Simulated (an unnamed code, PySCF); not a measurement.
# Timings for C7H4ClN: OLYP, PBE0 and more

C7H4ClN (SMILES C=C1C=C(Cl)C=C1C#N) has 13 atoms, and is taken here as neutral and with spin multiplicity 1. An NMR calculation at the PBE0/pcSseg-1 level (180 basis functions) took 41 s in PySCF, on 1 thread of an Intel Xeon at 2.7 GHz.

Neighbour distances: C–Cl 1.71 Å, C–N 1.15 Å, C–C 1.34 to 1.48 Å, C–H 1.07 to 1.08 Å. NMR calculations, run with PySCF 2.14.0 (with in-house routines). Settings: density fitting. Each run used 1 thread of an Intel Xeon at 2.7 GHz.
- OLYP (Sadlej pVTZ, 260 functions): 1.9 min; mean C shielding 66.2 ppm, mean H shielding 25.25 ppm, HOMO–LUMO gap 2.28 eV
- PBE0 (pcSseg-1, 180 functions; also fields on a grid): 41 s; mean C shielding 49.7 ppm, mean H shielding 25.01 ppm, HOMO–LUMO gap 4.07 eV

No ratio is drawn from the two times, since the runs differ in settings.

Neighbour distances: C–Cl 1.71 Å, C–N 1.15 Å, C–C 1.34 to 1.48 Å, C–H 1.07 to 1.08 Å. Single point, computed with the unnamed code. Settings: def2-SVP (150 functions); no search from other starts. r²SCAN-D4 result: energy −783.43892 hartree.

The r²SCAN-D4/def2-SVP run was launched with `dft run input.yaml --threads 4 --pin off --max-ram 7830MiB --events-out events.jsonl --progress --plain --runs-dir runs`.

Times are wall-clock times, each measured once on a host shared with other jobs, which makes it rough. The results hold for the settings shown, and need not be converged.
